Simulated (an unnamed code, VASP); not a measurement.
# How long does r²SCAN take for CaAu?

The system is a crystal of composition CaAu. A relaxation of cell and atoms at the r²SCAN level (2 atoms, 12×12×12 k mesh) took 33 s in the unnamed code, on 1 thread of an Intel Xeon at 2.7 GHz.

Starting cell: 2 atoms, space group Pm-3m, edges of 3.549 Å, angles of 90°, 22.35 Å³ per atom. Relaxation of cell and atoms, run with the unnamed code. Settings: plane waves to 500 eV with PAW; a 12×12×12 k mesh; no spin polarisation. r²SCAN took 33 s on 1 thread of an Intel Xeon at 2.7 GHz. Result: relaxed volume 23.50 Å³/atom, no gap.

Starting cell: 2 atoms, space group Pm-3m, edges of 3.534 Å, angles of 90°, 22.07 Å³ per atom. Relaxation of cell and atoms, run with VASP 6.6.1. Settings: plane waves to 500 eV with PAW (Au, Ca_sv); a 12×12×12 k mesh; no spin polarisation. PBEsol result: relaxed volume 22.78 Å³/atom, no gap.

A busy host probably lengthened the run of PBEsol.

The r²SCAN run was launched with `dft run input.yaml --threads 1 --pin off --max-ram 2560MiB --backend cpu --events-out ev --progress --plain --runs-dir out`.

Each time is the wall time of a single run on a shared host, where other jobs can slow it. The unnamed code was a development build of December 2026, and later builds may differ in speed. Results belong to these settings; their convergence is not shown here.
